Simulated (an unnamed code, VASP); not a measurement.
What PBE and PBE0 cost for V

The system is a crystal of composition V. A relaxation of cell and atoms at the PBE0 level (2 atoms, 6×6×3 k mesh) needed 77 min in VASP, with 4 MPI ranks on an Intel Xeon Platinum 8559C (Emerald Rapids).

Starting cell: 2 atoms, space group P6_3/mmc, edges of 2.604, 2.604 and 4.723 Å, angles of 90°, 90° and 120°, 13.87 Å³ per atom. Relaxations of cell and atoms, run with VASP 6.6.1.

Method  Basis               k mesh    Relaxed volume (Å³/atom)  Gap (eV)  Net moment (μB)  Wall time  Hardware                                                  Notes
PBE     PAW (V_sv), 600 eV  18×18×10  13.85                     none      –                6.1 min    1 MPI rank, Intel Xeon 6975P-C (Granite Rapids)           no spin polarisation
r²SCAN  PAW (V_sv), 480 eV  18×18×10  13.66                     none      0.00             43 min     2 MPI ranks, Intel Xeon Platinum 8488C (Sapphire Rapids)  spin-polarised; also populations
PBE0    PAW (V_sv), 500 eV  6×6×3     13.35                     none      0.17             77 min     4 MPI ranks, Intel Xeon Platinum 8559C (Emerald Rapids)   spin-polarised; also populations

No ratio to PBE is drawn for r²SCAN or PBE0, since the runs differ in hardware and settings. The time of PBE0 includes a first relaxation with PBE, which took 22 s. A busy host probably lengthened the run of PBE0.

The cell is the same as at the start above. Single points with forces and stress, computed with the unnamed code. Settings: spin-polarised.

Method   Basis              k mesh   Gap (eV)  Pressure (GPa)  Net moment (μB)  Hardware                                                Notes
PBE      all-electron LAPW  14×14×7  none      0.6             1.00             1 thread, Arm Neoverse V1                               total moment held
r²SCAN   PAW, 500 eV        12×12×6  none      −3.2            0.00             2 threads, Intel Xeon Platinum 8488C (Sapphire Rapids)  also fields on a grid
PBEsol0  PAW, 420 eV        6×6×3    none      −12.4           0.17             1 × NVIDIA H100 + 2 threads, AMD EPYC 7R13 (Zen 3)
r²SCANh  PAW, 500 eV        7×7×3    none      −0.2            1.73             2 threads, Intel Xeon at 2.7 GHz

No ratio to PBE is drawn for r²SCAN, PBEsol0 or r²SCANh, since the runs differ in hardware and settings.

Each step of the PBE0 run was launched with:
    mpirun -np 4 vasp_std > vasp.out

Times are wall-clock times, each measured once on a shared host, where other jobs can slow it. The unnamed code was a development build of December 2026. The 6×6×3 mesh is coarse, and a denser one would cost more. Some runs may not have reached the lowest state. Results belong to these settings; their convergence is not shown here.
